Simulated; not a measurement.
# Timings for C5H4BrNS: r²SCAN, CCSD(T) and more

C5H4BrNS (SMILES C=Cc1cnc(Br)s1) has 12 atoms, and is taken here as neutral and with spin multiplicity 1. A run at the CCSD(T)/def2-SVP level (154 basis functions) needed 2.2 min, on 2 threads of an Arm Neoverse V1. Every run below took under five minutes.

Neighbour distances include: C–Br 1.88 Å, C–S 1.76 Å, C–N 1.30 to 1.37 Å, C–C 1.35 to 1.45 Å. Single points, computed with an electronic-structure code. Each run used 2 threads of an Arm Neoverse V1.

| Method | Basis | Energy (hartree) | Correlation energy (hartree) | Wall time | Notes |
| --- | --- | --- | --- | --- | --- |
| MP2 | def2-TZVPP (332 functions) | −3217.55746 | −1.44104 | 33 s | 20 frozen orbitals |
| CCSD(T) | def2-SVP (154 functions) | −3216.65096 | −1.26726 | 2.2 min | 20 frozen orbitals |

No cost ratio is given, since the runs differ in settings.

Another geometry was used too. Neighbour distances include: C–Br 1.86 Å, C–S 1.74 to 1.75 Å, C–N 1.28 to 1.35 Å, C–C 1.33 to 1.44 Å. Single point, computed with an electronic-structure code. Settings: def2-SVP (154 functions); no search from other starts. r²SCAN-D4 took 6.6 s on 2 threads of an Arm Neoverse V1. Result: energy −3219.21272 hartree, HOMO–LUMO gap 3.43 eV.

The CCSD(T)/def2-SVP run was launched with `dft run input.yaml --threads 2 --pin off --max-ram 5220MiB --events-out events.jsonl --progress --plain --runs-dir runs`.

Times are wall-clock times, each measured once on a shared host, where other jobs can slow it. The program was a development build of December 2026, and later builds may differ in speed. Unless noted, its times include a search for a lower state from other starts. The results hold for the settings shown, and need not be converged.
